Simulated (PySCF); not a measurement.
# The cost of calculations on C6H9BF2

C6H9BF2 (SMILES FB(F)C1CC2CC1C2) has 18 atoms, and is taken here as neutral and with spin multiplicity 1. An NMR calculation at the PBE0/pcSseg-1 level (198 basis functions) took 29 s in PySCF, on 1 thread of an Arm Neoverse V2. Every run below took under a minute.

Neighbour distances: B–F 1.32 Å, C–C 1.53 to 1.56 Å, B–C 1.58 Å, C–H 1.09 Å. NMR calculations, computed with PySCF 2.14.0 (with in-house routines). Settings: density fitting. Each run used 1 thread of an Arm Neoverse V2.

| Method | Basis | Mean C shielding (ppm) | Mean H shielding (ppm) | HOMO–LUMO gap (eV) | Wall time | Notes |
| --- | --- | --- | --- | --- | --- | --- |
| PW91 | def2-SVPD (258 functions) | 153.4 | 29.95 | 6.34 | 57 s | also field gradients |
| LC-ωPBE | 6-31G* (144 functions) | 167.8 | 30.70 | 14.36 | 31 s |  |
| PBE0 | pcSseg-1 (198 functions) | 149.5 | 29.99 | 8.87 | 29 s | also field gradients |

No ratio to PW91/def2-SVPD is drawn for LC-ωPBE/6-31G* or PBE0/pcSseg-1, since the runs differ in settings.

Each time is the wall time of a single run on a host shared with other jobs, which makes it rough. The results hold for the settings shown, and need not be converged.
